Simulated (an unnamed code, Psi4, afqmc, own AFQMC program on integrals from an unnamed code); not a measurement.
# The cost of calculations on BH3

BH3 has 4 atoms, and is taken here as neutral and with spin multiplicity 1. A run at the CCSDT(Q)/aug-cc-pVTZ level (115 basis functions) needed 8.5 s in the unnamed code, on one NVIDIA H100 GPU and 2 threads of an AMD EPYC 7R13 (Zen 3).

Neighbour distances: B–H 1.22 Å. Single points, run with the unnamed code.

| Method | Basis | Energy (hartree) | Correlation energy (hartree) | HOMO–LUMO gap (eV) | Wall time | Hardware | Notes |
| --- | --- | --- | --- | --- | --- | --- | --- |
| PBE | aug-cc-pVDZ (50 functions) | −26.54249 | – | 5.31 | 0.33 s | 1 thread, Intel Xeon Platinum 8375C (Ice Lake) |  |
| r²SCAN | aug-cc-pVDZ (50 functions) | −26.57568 | – | – | 0.73 s | 1 thread, Intel Xeon Platinum 8375C (Ice Lake) |  |
| HF | aug-cc-pVDZ (50 functions) | −26.39083 | – | – | 0.24 s | 1 thread, Intel Xeon Platinum 8375C (Ice Lake) | unrestricted |
| B3LYP | aug-cc-pVDZ (50 functions) | −26.61191 | – | – | 0.42 s | 1 thread, Intel Xeon Platinum 8375C (Ice Lake) |  |
| PBE0 | aug-cc-pVDZ (50 functions) | −26.55661 | – | 7.83 | 0.36 s | 1 thread, Intel Xeon Platinum 8375C (Ice Lake) |  |
| ωB97M-V | aug-cc-pVDZ (50 functions) | −26.57038 | – | 11.98 | 1.3 s | 1 thread, Intel Xeon Platinum 8375C (Ice Lake) |  |
| B2PLYP | aug-cc-pVDZ (50 functions) | −26.56415 | – | – | 0.64 s | 1 thread, Intel Xeon Platinum 8375C (Ice Lake) | 1 frozen orbital |
| MP2 | 6-31G (15 functions) | −26.43128 | −0.05573 | – | 0.12 s | 1 thread, Intel Xeon Platinum 8375C (Ice Lake) | 1 frozen orbital; also forces |
| RPA@PBE | aug-cc-pVDZ (50 functions) | −26.59195 | −0.20726 | – | 0.80 s | 1 thread, Intel Xeon Platinum 8375C (Ice Lake) | 1 frozen orbital |
| SC-NEVPT2(4,6) | cc-pVDZ (29 functions) | −26.48718 | – | – | 1.2 s | 1 thread, Intel Xeon Platinum 8375C (Ice Lake) | frozen core |
| CCSD(T) | aug-cc-pVDZ (50 functions) | −26.51264 | −0.12181 | – | 0.82 s | 1 thread, Intel Xeon Platinum 8375C (Ice Lake) | 1 frozen orbital |
| CCSD(T) | aug-cc-pVTZ (115 functions) | −26.53831 | −0.13910 | – | 1.7 s | 1 thread, AMD EPYC 7R13 (Zen 3) | 1 frozen orbital |
| BCCD(T) | aug-cc-pVDZ (50 functions) | −26.51264 | −0.12181 | – | 0.82 s | 1 thread, Intel Xeon Platinum 8375C (Ice Lake) | 1 frozen orbital |
| CCSDT(Q) | aug-cc-pVDZ (50 functions) | −26.51309 | −0.12226 | – | 4.8 s | 1 thread, Intel Xeon Platinum 8375C (Ice Lake) | 1 frozen orbital |
| CCSDT(Q) | aug-cc-pVTZ (115 functions) | −26.53879 | −0.13958 | – | 8.5 s | 1 × NVIDIA H100 + 2 threads, AMD EPYC 7R13 (Zen 3) | 1 frozen orbital |

At the same numerical settings on the same kind of machine, CCSDT(Q)/aug-cc-pVDZ took about 3.6 times as long as ωB97M-V/aug-cc-pVDZ. No ratio to ωB97M-V/aug-cc-pVDZ is drawn for the other higher levels, because of different hardware or settings or a very short run. CCSDT(Q)/aug-cc-pVTZ lies 0.48 millihartree below CCSD(T)/aug-cc-pVTZ.

Another geometry was used too. Neighbour distances: B–H 1.19 Å. The geometry need not be a minimum. Single points, computed with the unnamed code. Settings: cc-pVDZ (29 functions).

| Method | Energy (hartree) | HOMO–LUMO gap (eV) | Wall time | Hardware | Notes |
| --- | --- | --- | --- | --- | --- |
| PBE | −26.53948 | 5.41 | 0.15 s | 1 thread, Intel Xeon 6975P-C (Granite Rapids) |  |
| full CI | −26.50881 | – | 5.5 s | 1 thread, Intel Xeon 6975P-C (Granite Rapids) | 1 frozen orbital |
| full CI | −26.50881 | – | 8.5 s | 1 × NVIDIA H100 + 1 thread, AMD EPYC 7R13 (Zen 3) | 1 frozen orbital |

No ratio to PBE is drawn for full CI (CPU) or full CI (GPU), because of different hardware or a very short run.

The geometry is the same as just above. Single point, run with afqmc (an in-house AFQMC program). Settings: cc-pVDZ (29 functions); 6 correlated electrons; integrals made beforehand. AFQMC/HF (phaseless, with the HF trial state; statistical error 0.51 millihartree) result: energy −26.51020 hartree.

Neighbour distances: B–H 1.19 Å. Single points, computed with Psi4 1.11.

| Method | Basis | Energy (hartree) | Correlation energy (hartree) | HOMO–LUMO gap (eV) | Notes |
| --- | --- | --- | --- | --- | --- |
| SVWN5 | def2-TZVPPD (88 functions) | −26.27373 | – | 5.10 |  |
| M06-L | def2-TZVPPD (88 functions) | −26.61579 | – | 6.49 |  |
| HF | def2-TZVPPD (88 functions) | −26.40066 | – | 14.85 | also forces |
| ωB97M-V | def2-TZVPPD (88 functions) | −26.58386 | – | 12.27 |  |
| DSD-BLYP | 3ZaPa-NR (93 functions) | −26.57271 | – | – | 1 frozen orbital; DKH3; density fitting; density fitting for correlation |
| MP2 | def2-TZVPPD (88 functions) | −26.51419 | −0.11353 | – | 1 frozen orbital |
| MP3 | def2-TZVPPD (88 functions) | −26.53237 | −0.13172 | – | 1 frozen orbital |
| CCSD(T) | def2-TZVPPD (88 functions) | −26.53854 | −0.13789 | – | 1 frozen orbital |

No ratio to SVWN5/def2-TZVPPD is drawn for the higher levels, because of different hardware or settings or possibly different loads on the hosts. MP2/def2-TZVPPD gives 82 % of the correlation energy of CCSD(T)/def2-TZVPPD.

The CCSDT(Q)/aug-cc-pVTZ run was launched with `dft run in.yaml --threads 2 --pin off --events-out ev --progress --plain --max-ram 24576MiB --backend cuda --devices 0, --max-vram 18GiB`.

Each time is the wall time of a single run on a shared host, where other jobs can slow it. Other jobs may have used the GPU too. The times of the unnamed code are those of a development build of December 2026. Unless noted, its times include a search for a lower state from other starts. Results belong to these settings; their convergence is not shown here.
